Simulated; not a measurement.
# C4H5F2NO at 3 levels of theory: results, times and hardware

C4H5F2NO (SMILES N=C1CCOC1(F)F) has 13 atoms, and is taken here as neutral and with spin multiplicity 1. A run at the CCSD(T)/def2-SVP level (137 basis functions) took 38 s, on 4 threads of an Arm Neoverse V1. Every run below took under a minute.

Neighbour distances include: C–F 1.33 to 1.35 Å, C–O 1.36 to 1.42 Å, C–N 1.26 Å, C–C 1.51 to 1.53 Å. Single points, run with an electronic-structure code. Each one ran with 4 threads of an Arm Neoverse V1.

| Method | Basis | Energy (hartree) | Correlation energy (hartree) | Wall time | Notes |
| --- | --- | --- | --- | --- | --- |
| MP2 | def2-TZVPP (318 functions) | −484.32318 | −1.56585 | 9.0 s | 8 frozen orbitals |
| CCSD(T) | def2-SVP (137 functions) | −483.49637 | −1.31661 | 38 s | 8 frozen orbitals |

No cost ratio is given, since the runs differ in settings.

Another geometry was used too. Neighbour distances include: C–F 1.35 to 1.37 Å, C–O 1.36 to 1.43 Å, C–N 1.25 Å, C–C 1.51 to 1.53 Å. Single point, run with an electronic-structure code. Settings: def2-SVP (137 functions); no search from other starts. r²SCAN-D4 took 1.9 s on 4 threads of an Arm Neoverse V1. Result: energy −484.47113 hartree.

The CCSD(T)/def2-SVP run was launched with `dft run input.yaml --threads 4 --pin off --max-ram 7830MiB --events-out events.jsonl --progress --plain --runs-dir runs`.

Each time is the wall time of a single run on a host shared with other jobs, which makes it rough. The program was a development build of December 2026, and later builds may differ in speed. Unless noted, its times include a search for a lower state from other starts. Results belong to these settings; their convergence is not shown here.
